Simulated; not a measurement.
# What PBE and CCSD(T) cost for Cd2O2

Cd2O2 has 4 atoms, and is taken here as neutral and with spin multiplicity 1. A run at the CCSD(T)/def2-TZVPP level (174 basis functions) needed 3.1 min, on 4 threads of an Arm Neoverse V1, building on an earlier run. Every run below took under five minutes.

Neighbour distances: Cd–Cd 2.71 Å, Cd–O 2.10 Å. Single points, run with an electronic-structure code. Settings: no search from other starts; core potential; started from an earlier run. Each one ran with 4 threads of an Arm Neoverse V1.

| Method | Basis | Energy (hartree) | Correlation energy (hartree) | HOMO–LUMO gap (eV) | Wall time | Notes |
| --- | --- | --- | --- | --- | --- | --- |
| PBE-D4 | def2-TZVP (142 functions) | −485.80582 | – | 0.79 | 1.2 s |  |
| revPBE-D4 | def2-TZVP (142 functions) | −486.00921 | – | 0.81 | 1.2 s |  |
| r²SCAN-D4 | def2-TZVP (142 functions) | −485.97888 | – | 1.06 | 3.0 s |  |
| B3LYP-D4 | def2-TZVP (142 functions) | −486.04323 | – | 2.12 | 1.8 s |  |
| CAM-B3LYP-D4 | def2-TZVP (142 functions) | −485.81094 | – | 4.63 | 2.0 s |  |
| ωB97M-V | def2-TZVP (142 functions) | −485.75773 | – | 6.37 | 6.0 s |  |
| B2PLYP | def2-TZVP (142 functions) | −485.55948 | – | – | 3.2 s | 2 frozen orbitals |
| MP2 | def2-TZVP (142 functions) | −484.88334 | −1.53270 | – | 2.1 s | 2 frozen orbitals |
| RPA@PBE | def2-TZVP (142 functions) | −485.33534 | −2.09017 | – | 3.7 s | 2 frozen orbitals |
| CCSD(T) | def2-TZVPP (174 functions) | −485.27757 | −1.92087 | – | 3.1 min | 2 frozen orbitals |

No ratio to PBE-D4/def2-TZVP is drawn for the higher levels, because of different settings or a start from an earlier run.

The CCSD(T)/def2-TZVPP run was launched with `dft run in.yaml --threads 4 --pin off --events-out ev --progress --plain --max-ram 3916MiB`.

Each time is the wall time of a single run on a host shared with other jobs, which makes it rough. The program was a development build of December 2026, and later builds may differ in speed. Results belong to these settings; their convergence is not shown here.
